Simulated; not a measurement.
Ca2O: results and run times by method

Ca2O has 3 atoms, and is taken here as neutral and with spin multiplicity 5, which need not be its ground state. A run at the CCSD(T)/def2-TZVPP level (103 basis functions) needed 8.0 s, on 4 threads of an Arm Neoverse V2, building on an earlier run.

Neighbour distances: Ca–Ca 3.85 Å, Ca–O 2.24 Å. Single points, run with an electronic-structure code. Settings: unrestricted. Hardware for each run: 4 threads of an Arm Neoverse V2.

Method     Basis                       Energy (hartree)  Correlation energy (hartree)  Wall time  Notes
PBE-D4     def2-TZVP (103 functions)   −1429.80321       –                             2.6 s      no search from other starts; started from an earlier run
revPBE-D4  def2-TZVP (103 functions)   −1430.10025       –                             2.5 s      no search from other starts; started from an earlier run
r²SCAN-D4  def2-TZVP (103 functions)   −1430.21917       –                             7.0 s      no search from other starts; started from an earlier run
HF         def2-TZVP (103 functions)   −1428.39626       –                             1.4 s      no search from other starts; started from an earlier run
B3LYP-D4   6-31G (63 functions)        −1430.24676       –                             2.2 s      no search from other starts
LC-ωPBE    def2-TZVP (103 functions)   −1429.96517       –                             3.0 s      no search from other starts; started from an earlier run
PBE0-D4    def2-TZVP (103 functions)   −1429.89548       –                             11 s       started from an earlier run
B2PLYP     def2-TZVP (103 functions)   −1429.97542       –                             3.5 s      11 frozen orbitals; no search from other starts; started from an earlier run
MP2        def2-TZVP (103 functions)   −1428.95322       −0.55696                      1.6 s      11 frozen orbitals; no search from other starts; started from an earlier run
RPA@PBE    def2-TZVP (103 functions)   −1429.28290       −0.94046                      2.9 s      11 frozen orbitals; no search from other starts; started from an earlier run
CCSD(T)    def2-TZVPP (103 functions)  −1429.01196       −0.61570                      8.0 s      11 frozen orbitals; no search from other starts; started from an earlier run

No ratio to PBE-D4/def2-TZVP is drawn for the higher levels, because of different settings or a start from an earlier run.

The CCSD(T)/def2-TZVPP run was launched with:
    dft run in.yaml --threads 4 --pin off --events-out ev --progress --plain --max-ram 3916MiB

Times are wall-clock times, each measured once on a host shared with other jobs, which makes it rough. The program was a development build of December 2026, and later builds may differ in speed. Unless noted, its times include a search for a lower state from other starts. Results belong to these settings; their convergence is not shown here.
